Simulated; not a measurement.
# GeSiH4Cl: results and run times by method

GeSiH4Cl has 7 atoms, and is taken here as neutral and with spin multiplicity 2. A run at the MP2/def2-SVP level (88 basis functions) needed 1.6 s, on 1 thread of an Arm Neoverse V2. Every run below took under a minute.

Neighbour distances: Ge–Si 2.40 Å, Si–Cl 2.09 Å, Ge–H 1.55 Å, Si–H 1.49 Å. Single points, run with an electronic-structure code. Settings: def2-SVP (88 functions); unrestricted. Each one ran with 1 thread of an Arm Neoverse V2.
- PBE: 3.3 s; energy −2827.93924 hartree
- r²SCAN: 8.1 s; energy −2828.54618 hartree
- HF: 1.8 s; energy −2825.64589 hartree
- B3LYP: 4.2 s; energy −2828.68538 hartree
- ωB97M-V: 20 s; energy −2828.43293 hartree
- MP2 (19 frozen orbitals): 1.6 s; energy −2826.09134 hartree, correlation energy −0.44544 hartree

No ratio to PBE is drawn for the higher levels, because of different settings or searches for a lower state.

The MP2 run was launched with `dft run input.yaml --threads 1 --pin off --max-ram 3480MiB --events-out events.jsonl --progress --plain --runs-dir runs`.

Times are wall-clock times, each measured once on a host shared with other jobs, which makes it rough. The program was a development build of December 2026, and later builds may differ in speed. Unless noted, its times include a search for a lower state from other starts. The results hold for the settings shown, and need not be converged.
